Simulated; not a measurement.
CF2SiTe: results and run times by method

CF2SiTe (SMILES [C-]#[Te+2][Si-](F)F) has 5 atoms, and is taken here as neutral and with spin multiplicity 1. A run at the r²SCAN-D4/def2-SVP level (86 basis functions) needed 3.3 s, on 1 thread of an Arm Neoverse V2. Every run below took under ten seconds.

Neighbour distances: Si–Te 2.72 Å, C–Te 1.89 Å, Si–F 1.61 to 1.62 Å. Single points, computed with an electronic-structure code. Each one ran with 1 thread of an Arm Neoverse V2.

Method     Basis                    Energy (hartree)  HOMO–LUMO gap (eV)  Wall time  Notes
r²SCAN-D4  def2-SVP (86 functions)  −794.92527        2.23                3.3 s      no search from other starts; core potential
HF         STO-3G (51 functions)    −7066.04156       –                   0.85 s

No ratio is drawn from the two times, since the runs differ in settings.

The r²SCAN-D4/def2-SVP run was launched with:
    dft run input.yaml --threads 1 --pin off --max-ram 2610MiB --events-out events.jsonl --progress --plain --runs-dir runs

Each time is the wall time of a single run on a host shared with other jobs, which makes it rough. The program was a development build of December 2026, and later builds may differ in speed. Unless noted, its times include a search for a lower state from other starts. Results belong to these settings; their convergence is not shown here.
